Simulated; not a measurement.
# What HF and r²SCAN cost for CH7GaN2O

CH7GaN2O has 12 atoms, and is taken here as neutral and with spin multiplicity 1. A run at the r²SCAN-D4/def2-SVP level (123 basis functions) took 2.9 s, on 2 threads of an Arm Neoverse V1.

Neighbour distances include: Ga–O 1.83 Å, Ga–N 2.21 Å, Ga–C 2.46 Å, C–O 1.37 Å. Single points, run with an electronic-structure code. Each run used 2 threads of an Arm Neoverse V1.

| Method | Basis | Energy (hartree) | HOMO–LUMO gap (eV) | Wall time | Notes |
| --- | --- | --- | --- | --- | --- |
| r²SCAN-D4 | def2-SVP (123 functions) | −2151.37826 | 5.43 | 2.9 s | no search from other starts |
| HF | STO-3G (45 functions) | −2123.70602 | – | 0.32 s |  |

No ratio is drawn from the two times, since the runs differ in settings.

The r²SCAN-D4/def2-SVP run was launched with `dft run input.yaml --threads 2 --pin off --max-ram 5220MiB --events-out events.jsonl --progress --plain --runs-dir runs`.

Times are wall-clock times, each measured once on a host shared with other jobs, which makes it rough. The program was a development build of December 2026, and later builds may differ in speed. Unless noted, its times include a search for a lower state from other starts. The results hold for the settings shown, and need not be converged.
